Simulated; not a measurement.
Al2Si2 at 10 levels of theory: results, times and hardware

Al2Si2 has 4 atoms, and is taken here as neutral and with spin multiplicity 3, which need not be its ground state. A run at the CCSD(T)/def2-TZVPP level (168 basis functions) finished in 15 s, on 4 threads of an Arm Neoverse V2, building on an earlier run.

Neighbour distances: Al–Si 2.41 Å, Al–Al 2.89 Å. Single points, computed with an electronic-structure code. Settings: unrestricted; no search from other starts; started from an earlier run. Hardware for each run: 4 threads of an Arm Neoverse V2.

Method      Basis                       Energy (hartree)  Correlation energy (hartree)  Wall time  Notes
BLYP-D4     def2-TZVP (148 functions)   −1063.80507       –                             2.3 s
PBE-D4      def2-TZVP (148 functions)   −1063.23603       –                             2.2 s
B97M-V      def2-TZVP (148 functions)   −1063.51172       –                             8.5 s
r²SCAN-D4   def2-TZVP (148 functions)   −1063.67272       –                             14 s
PBE0-D4     def2-TZVP (148 functions)   −1063.31266       –                             7.5 s
r²SCANh-D4  def2-TZVP (148 functions)   −1063.66154       –                             30 s
ωB97M-V     def2-TZVP (148 functions)   −1063.68514       –                             29 s
MP2         def2-TZVP (148 functions)   −1061.90721       −0.29649                      3.0 s      20 frozen orbitals
RPA@PBE     def2-TZVP (148 functions)   −1062.16172       −0.61652                      3.2 s      20 frozen orbitals
CCSD(T)     def2-TZVPP (168 functions)  −1061.99543       −0.38448                      15 s       20 frozen orbitals

No ratio to PBE-D4/def2-TZVP is drawn for the higher levels, because of different settings or a start from an earlier run. ⟨S²⟩ of the unrestricted determinant reaches 3.02, against 2.00 for a pure spin state. The T1 diagnostic reaches 0.088, so coupled cluster is less dependable here than usual.

The CCSD(T)/def2-TZVPP run was launched with:
    dft run in.yaml --threads 4 --pin off --events-out ev --progress --plain --max-ram 3916MiB

Times are wall-clock times, each measured once on a shared host, where other jobs can slow it. The program was a development build of December 2026, and later builds may differ in speed. Results belong to these settings; their convergence is not shown here.
